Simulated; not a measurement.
# C3H7BO2: results and run times by method

C3H7BO2 (SMILES C=COBOC) has 13 atoms, and is taken here as neutral and with spin multiplicity 1. A run at the r²SCAN-D4/def2-SVP level (119 basis functions) needed 2.6 s, on 2 threads of an Intel Xeon at 2.7 GHz. Every run below took under ten seconds.

Neighbour distances include: C–O 1.36 to 1.40 Å, B–O 1.35 Å, C–C 1.32 Å, C–H 1.07 to 1.09 Å. Single points, computed with an electronic-structure code. Hardware for each run: 2 threads of an Intel Xeon at 2.7 GHz.
- r²SCAN-D4 (def2-SVP, 119 functions; no search from other starts): 2.6 s; energy −293.49476 hartree
- HF (STO-3G, 37 functions): 0.39 s; energy −288.41144 hartree

No cost ratio is given, since the runs differ in settings.

The r²SCAN-D4/def2-SVP run was launched with `dft run input.yaml --threads 2 --pin off --max-ram 4350MiB --events-out events.jsonl --progress --plain --runs-dir runs`.

Each time is the wall time of a single run on a host shared with other jobs, which makes it rough. The program was a development build of December 2026, and later builds may differ in speed. Unless noted, its times include a search for a lower state from other starts. The results hold for the settings shown, and need not be converged.
